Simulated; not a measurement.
# CH3ClZn at 4 levels of theory: results, times and hardware

CH3ClZn has 6 atoms, and is taken here with a charge of +1 and with spin multiplicity 2. A run at the CCSD(T)/def2-TZVPP level (179 basis functions) finished in 3.5 min, on 4 threads of an AMD EPYC 7B13 (Zen 3), building on an earlier run. Every run below took under five minutes.

Neighbour distances: Zn–Cl 2.12 Å, Zn–C 1.94 Å, C–H 1.09 Å. Single points, computed with an electronic-structure code. Settings: unrestricted; no search from other starts; started from an earlier run. Hardware for each run: 4 threads of an AMD EPYC 7B13 (Zen 3).
- PBE-D4 (def2-TZVP, 134 functions): 7.0 s; energy −2278.69706 hartree
- r²SCAN-D4 (def2-TZVP, 134 functions): 14 s; energy −2279.13571 hartree
- PBE0-D4 (def2-TZVP, 134 functions): 6.5 s; energy −2278.75152 hartree
- CCSD(T) (def2-TZVPP, 179 functions; 15 frozen orbitals): 3.5 min; energy −2277.49612 hartree, correlation energy −0.84386 hartree

No ratio to PBE-D4/def2-TZVP is drawn for r²SCAN-D4/def2-TZVP, PBE0-D4/def2-TZVP or CCSD(T)/def2-TZVPP, because of different settings or a start from an earlier run.

The CCSD(T)/def2-TZVPP run was launched with `dft run in.yaml --threads 4 --pin off --events-out ev --progress --plain --max-ram 3916MiB`.

Each time is the wall time of a single run on a shared host, where other jobs can slow it. The times of the program are those of a development build of December 2026. Results belong to these settings; their convergence is not shown here.
